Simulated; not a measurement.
# How long does r²SCAN take for GdHO2?

The system is a crystal of composition GdHO2. A relaxation of cell and atoms at the r²SCAN level (8 atoms, 6×6×4 k mesh) finished in 89 s, on 8 threads of an Arm Neoverse V2. Every run below took under five minutes.

Starting cell: 8 atoms, space group P2_1/m, edges of 4.359, 3.721 and 6.102 Å, angles of 90°, 108.8° and 90°, 11.72 Å³ per atom. Relaxations of cell and atoms, computed with an electronic-structure code. Further output: populations and fields on a grid. Settings: a 6×6×4 k mesh; spin-polarised.
- PBE+U (plane waves to 420 eV with PAW; U = 6 eV on Gd): 33 s on 8 threads of an Intel Xeon Platinum 8488C (Sapphire Rapids); relaxed volume 11.94 Å³/atom, gap 3.75 eV, net moment 14.00 μB
- PBEsol+U (plane waves to 420 eV with PAW; U = 6 eV on Gd): 25 s on 8 threads of an Intel Xeon 6975P-C (Granite Rapids); relaxed volume 11.42 Å³/atom, gap 3.71 eV, net moment 14.00 μB
- r²SCAN (plane waves to 500 eV with PAW): 89 s on 8 threads of an Arm Neoverse V2; relaxed volume 11.60 Å³/atom, gap 4.16 eV, net moment 14.00 μB

No ratio to PBE+U is drawn for r²SCAN, since the runs differ in hardware and settings.

The r²SCAN run was launched with `dft run input.yaml --threads 8 --pin off --max-ram 14336MiB --backend cpu --events-out ev --progress --plain --runs-dir out`.

Each time is the wall time of a single run on a shared host, where other jobs can slow it. The program was a development build of December 2026, and later builds may differ in speed. Gaps are read on the k mesh, which can miss the band edges. Some runs may not have reached the lowest state. Results belong to these settings; their convergence is not shown here.
